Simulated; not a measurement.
# Timings for Sn4: PBE, PBE0 and more

Sn4 has 4 atoms, and is taken here as neutral and with spin multiplicity 3, which need not be its ground state. A run at the PBE0-D4/def2-TZVP level (200 basis functions) needed 44 s, on 4 threads of an Arm Neoverse V2. Every run below took under a minute.

Neighbour distances: Sn–Sn 2.91 to 2.93 Å. Single points, computed with an electronic-structure code. Settings: def2-TZVP (200 functions); unrestricted; no search from other starts; core potential. Each run used 4 threads of an Arm Neoverse V2.

| Method | Energy (hartree) | Wall time | Notes |
| --- | --- | --- | --- |
| PBE-D4 | −857.30475 | 17 s | started from an earlier run |
| r²SCAN-D4 | −857.61266 | 37 s | started from an earlier run |
| PBE0-D4 | −857.31880 | 44 s |  |

No ratio to PBE-D4 is drawn for r²SCAN-D4 or PBE0-D4, because of different settings or a start from an earlier run.

The PBE0-D4 run was launched with `dft run in.yaml --threads 4 --pin off --events-out ev --progress --plain --max-ram 4787MiB`.

Times are wall-clock times, each measured once on a host shared with other jobs, which makes it rough. The program was a development build of December 2026, and later builds may differ in speed. Results belong to these settings; their convergence is not shown here.
